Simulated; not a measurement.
# C4H15AlHfO7: results and run times by method

C4H15AlHfO7 has 28 atoms, and is taken here as neutral and with spin multiplicity 1. A run at the CCSD(T)/def2-SVP level (263 basis functions) needed 13 s, on one NVIDIA H100 GPU and 4 threads of an AMD EPYC 7R13 (Zen 3). Every run below took under a minute.

Neighbour distances include: Hf–Al 3.00 Å, Hf–O 1.93 to 2.17 Å, Al–O 1.72 to 1.90 Å, C–O 1.38 to 1.41 Å. The geometry comes from a search for a transition state. Single points, run with an electronic-structure code. Settings: core potential. Each one ran with one NVIDIA H100 GPU and 4 threads of an AMD EPYC 7R13 (Zen 3).

| Method | Basis | Energy (hartree) | Dipole (D) | Wall time | Notes |
| --- | --- | --- | --- | --- | --- |
| LDA | def2-TZVPP | −972.81133 | 4.00 | 3.3 s | also forces |
| PBE-D4 | def2-TZVPP | −978.34628 | 3.94 | 3.5 s | also forces |
| B97M-V | def2-TZVPP | −979.01302 | 3.92 | 5.9 s | also forces |
| r²SCAN-D4 | def2-TZVPP | −978.88293 | 3.98 | 4.1 s | also forces |
| B3LYP-D4 | def2-TZVPP | −979.31552 | 4.05 | 3.4 s | also forces |
| PBE0-D4 | def2-TZVPP | −978.35292 | 4.03 | 4.5 s | also forces |
| ωB97M-V | def2-TZVPP | −978.89236 | 4.05 | 7.7 s | also forces |
| B2PLYP | def2-TZVPP | −978.53038 | – | 5.8 s |  |
| MP2 | def2-TZVPP | −977.19785 | – | 3.7 s |  |
| CCSD(T) | def2-SVP (263 functions) | −975.79567 | – | 13 s |  |

No ratio to PBE-D4/def2-TZVPP is drawn for the higher levels, because of different settings or a GPU on a shared host.

Times are wall-clock times, each measured once on a host shared with other jobs, which makes it rough. Other jobs may have used the GPU too. The program was a development build of December 2026, and later builds may differ in speed. Unless noted, its times include a search for a lower state from other starts. Results belong to these settings; their convergence is not shown here.
